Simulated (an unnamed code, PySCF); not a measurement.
C2HO: results and run times by method

C2HO (SMILES [C-]#CO) has 4 atoms, and is taken here with a charge of −1 and with spin multiplicity 1.

Neighbour distances: C–O 1.36 Å, C–C 1.25 Å, O–H 0.96 Å. Single points, run with PySCF 2.14.0 (with in-house routines). Settings: ma-def2-TZVP (111 functions).

Method         Energy (hartree)  Correlation energy (hartree)  HOMO–LUMO gap (eV)  Wall time  Hardware                                             Notes
BP86-D3(BJ)    −151.99362        –                             2.15                2.9 s      1 thread, Arm Neoverse V1                            density fitting
PBE-D3(BJ)     −151.81377        –                             1.91                3.0 s      1 thread, Arm Neoverse V1                            density fitting
r²SCAN-D3(BJ)  −151.89963        –                             2.64                5.0 s      1 thread, Arm Neoverse V1                            density fitting
HF             −151.10576        –                             7.23                0.49 s     1 thread, Intel Xeon Platinum 8259CL (Cascade Lake)  density fitting
B3LYP-D3(BJ)   −151.99281        –                             3.12                1.2 s      1 thread, Arm Neoverse V1                            density fitting
HSE06          −151.82108        –                             2.89                3.7 s      1 thread, Arm Neoverse V1                            density fitting
PBE0-D3(BJ)    −151.80823        –                             3.55                1.3 s      1 thread, Arm Neoverse V1                            density fitting
MP2            −151.65175        −0.54591                      –                   2.4 s      1 thread, Intel Xeon Platinum 8259CL (Cascade Lake)  3 frozen orbitals
CCSD(T)        −151.68499        −0.57914                      –                   31 s       1 thread, Intel Xeon Platinum 8259CL (Cascade Lake)  3 frozen orbitals

No ratio to PBE-D3(BJ) is drawn for the higher levels, because of different hardware or settings or a very short run. The highest filled level lies above zero in at least one run, where the extra charge is then held only by the finite basis. MP2 gives 94 % of the correlation energy of CCSD(T).

Another geometry was used too. Neighbour distances: C–O 1.36 Å, C–C 1.24 Å, O–H 0.96 Å. Single points, computed with the unnamed code. Settings: def2-TZVPPD (131 functions). Each one ran with 2 threads of an Arm Neoverse V2.

Method     Energy (hartree)  Correlation energy (hartree)  HOMO–LUMO gap (eV)  Notes
PBE-D4     −151.81403        –                             –
r²SCAN-D4  −151.90026        –                             –
PBE0-D4    −151.80918        –                             3.74
CCSD(T)    −151.69178        −0.58431                      –                   3 frozen orbitals

The CCSD(T)/def2-TZVPPD run was launched with:
    dft run in.yaml --threads 2 --pin off --events-out ev --progress --plain --max-ram 4352MiB

Each time is the wall time of a single run on a shared host, where other jobs can slow it. The unnamed code was a development build of December 2026. Results belong to these settings; their convergence is not shown here.
